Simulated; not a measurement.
# C3H9BO3 at 2 levels of theory: results, times and hardware

C3H9BO3 has 16 atoms, and is taken here with a charge of −1 and with spin multiplicity 2. A run at the PBE0/def2-SVPD level (221 basis functions) finished in 5.7 s, on 4 threads of an Arm Neoverse V2. Every run below took under a minute.

Neighbour distances include: C–O 1.43 Å, B–O 1.36 to 1.37 Å, C–C 1.52 to 1.53 Å, O–H 0.96 to 0.97 Å. Single point, run with an electronic-structure code. Settings: def2-SVPD (221 functions); unrestricted; no search from other starts. PBE0 took 5.7 s on 4 threads of an Arm Neoverse V2. Result: energy −369.72781 hartree.

Another geometry was used too. Neighbour distances include: C–O 1.37 Å, B–O 1.30 to 1.32 Å, C–C 1.45 Å, O–H 0.92 Å. The geometry need not be a minimum. Single point with forces, run with an electronic-structure code. Settings: pcseg-2 (336 functions); unrestricted; density fitting; scalar-relativistic. revPBE-D3(BJ) took 13 s on 4 threads of an Intel Xeon 6975P-C (Granite Rapids). Result: energy −370.58601 hartree.

The PBE0/def2-SVPD run was launched with `dft run input.yaml --threads 4 --pin off --max-ram 7830MiB --events-out events.jsonl --progress --plain --runs-dir runs`.

Each time is the wall time of a single run on a host shared with other jobs, which makes it rough. The times of the program are those of a development build of December 2026. Unless noted, its times include a search for a lower state from other starts. The results hold for the settings shown, and need not be converged.
